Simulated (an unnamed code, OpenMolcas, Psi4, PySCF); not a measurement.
# How long does CCSD(T) take for CHNO?

CHNO (SMILES N#CO) has 4 atoms, and is taken here as neutral and with spin multiplicity 3, which need not be its ground state. A run at the CCSD(T)/cc-pVTZ level (104 basis functions) took 2.2 min in the unnamed code, on 1 thread of an Arm Neoverse V2.

Neighbour distances: C–O 1.29 Å, C–N 1.15 Å, O–H 0.97 Å. Single points, run with the unnamed code. Settings: unrestricted.

| Method | Basis | Energy (hartree) | Correlation energy (hartree) | Wall time | Hardware | Notes |
| --- | --- | --- | --- | --- | --- | --- |
| PBE | cc-pVTZ (104 functions) | −168.27832 | – | 16 s | 1 thread, Arm Neoverse V2 |  |
| revPBE | cc-pVTZ (104 functions) | −168.41919 | – | 17 s | 1 thread, Arm Neoverse V2 |  |
| r²SCAN | cc-pVTZ (104 functions) | −168.37080 | – | 87 s | 1 thread, Arm Neoverse V2 |  |
| HF | cc-pVTZ (104 functions) | −167.56926 | – | 14 s | 1 thread, Arm Neoverse V2 |  |
| HSE06 | cc-pVTZ (104 functions) | −168.25557 | – | 33 s | 1 thread, Arm Neoverse V2 |  |
| PBE0 | cc-pVTZ (104 functions) | −168.26334 | – | 33 s | 1 thread, Arm Neoverse V2 |  |
| ωB97M-V | cc-pVTZ (104 functions) | −168.39746 | – | 56 s | 1 thread, Arm Neoverse V2 |  |
| PBE-QIDH | cc-pVTZ (104 functions) | −168.22387 | – | 44 s | 1 thread, Arm Neoverse V2 | 3 frozen orbitals |
| MP2 | cc-pVTZ (104 functions) | −168.07727 | −0.50802 | 16 s | 1 thread, Arm Neoverse V2 | 3 frozen orbitals |
| RPA@PBE | cc-pVTZ (104 functions) | −168.37863 | −0.88604 | 29 s | 1 thread, Arm Neoverse V2 | 3 frozen orbitals |
| CCSD(T) | cc-pVTZ (104 functions) | −168.12422 | −0.55496 | 2.2 min | 1 thread, Arm Neoverse V2 | 3 frozen orbitals |
| full CI | STO-3G (16 functions) | −165.43307 | – | 13 s | 1 thread, Intel Xeon 6975P-C (Granite Rapids) | 3 frozen orbitals |

No ratio to PBE/cc-pVTZ is drawn for the higher levels, because of different hardware or settings or searches for a lower state. MP2/cc-pVTZ gives 92 % of the correlation energy of CCSD(T)/cc-pVTZ.

The geometry is the same as above. Single points, run with Psi4 1.11. Settings: cc-pVTZ (104 functions); unrestricted. Each one ran with 1 thread of an Intel Xeon at 2.5 GHz (Skylake/Cascade Lake).

| Method | Energy (hartree) | Correlation energy (hartree) | Dipole (D) | Notes |
| --- | --- | --- | --- | --- |
| PBE | −168.27832 | – | 0.54 |  |
| M06-L | −168.42286 | – | 0.38 | also forces |
| HF | −167.54768 | – | 3.48 | also forces |
| B3LYP | −168.45696 | – | 0.63 |  |
| DSD-PBEP86 | −168.15651 | – | – | 3 frozen orbitals; density fitting for correlation |
| MP2 | −168.06421 | −0.51653 | – | 3 frozen orbitals |
| MP3 | −168.08053 | −0.53285 | – | 3 frozen orbitals |
| CCSD | −168.08671 | −0.53904 | – | 3 frozen orbitals |

MP2 gives 96 % of the correlation energy of CCSD. The T1 diagnostic reaches 0.081, so coupled cluster is less dependable here than usual.

The geometry is the same as above. Single points, computed with PySCF 2.14.0. Settings: unrestricted.

| Method | Basis | Energy (hartree) | Correlation energy (hartree) | Dipole (D) | Hardware | Notes |
| --- | --- | --- | --- | --- | --- | --- |
| PBE | cc-pVTZ (104 functions) | −168.27832 | – | 0.54 | 1 thread, Arm Neoverse V1 |  |
| r²SCAN | cc-pVTZ (104 functions) | −168.37076 | – | 0.54 | 1 thread, Arm Neoverse V1 |  |
| PBE0 | cc-pVTZ (104 functions) | −168.26234 | – | 0.67 | 1 thread, Arm Neoverse V1 |  |
| B2PLYP | cc-pVTZ (104 functions) | −168.33049 | – | – | 1 thread, Arm Neoverse V2 | 3 frozen orbitals |
| MP2 | STO-6G (16 functions) | −166.96823 | −0.10866 | – | 1 thread, Intel Xeon Platinum 8259CL (Cascade Lake) | 3 frozen orbitals |
| CCSD(T) | cc-pVTZ (104 functions) | −168.12912 | −0.58915 | – | 1 thread, Arm Neoverse V1 | 3 frozen orbitals |

The geometry is the same as above. Single points, computed with OpenMolcas 26.06. Settings: cc-pVTZ (104 functions); unrestricted. Each run used 1 thread of an Arm Neoverse V1.

| Method | Energy (hartree) | Dipole (D) |
| --- | --- | --- |
| PBE | −168.27832 | 0.54 |
| r²SCAN | −168.37076 | 0.54 |
| HF | −167.53997 | 2.34 |
| B3LYP | −168.45696 | 0.63 |

The CCSD(T)/cc-pVTZ (unnamed code) run was launched with `dft run molecule.yaml --threads 1 --pin off --max-ram 3480MiB --events-out events.jsonl --progress --plain --runs-dir runs`.

Times are wall-clock times, each measured once on a host shared with other jobs, which makes it rough. The unnamed code was a development build of December 2026, and later builds may differ in speed. Unless noted, its times include a search for a lower state from other starts. Results belong to these settings; their convergence is not shown here.
